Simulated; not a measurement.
# The cost of calculations on C3AlN3

C3AlN3 has 7 atoms, and is taken here as neutral and with spin multiplicity 3, which need not be its ground state. A run at the PBE0-D4/def2-TZVP level (223 basis functions) finished in 18 s, on 4 threads of an Arm Neoverse V1.

Neighbour distances: Al–C 1.92 Å, C–N 1.18 Å. Single points, computed with an electronic-structure code. Settings: def2-TZVP (223 functions); unrestricted; no search from other starts. Each one ran with 4 threads of an Arm Neoverse V1.
- PBE-D4 (started from an earlier run): 14 s; energy −520.48298 hartree
- r²SCAN-D4 (started from an earlier run): 33 s; energy −520.75004 hartree
- PBE0-D4: 18 s; energy −520.47529 hartree

No ratio to PBE-D4 is drawn for r²SCAN-D4 or PBE0-D4, because of different settings or a start from an earlier run.

The PBE0-D4 run was launched with `dft run in.yaml --threads 4 --pin off --events-out ev --progress --plain --max-ram 4787MiB`.

Times are wall-clock times, each measured once on a host shared with other jobs, which makes it rough. The program was a development build of December 2026, and later builds may differ in speed. Results belong to these settings; their convergence is not shown here.
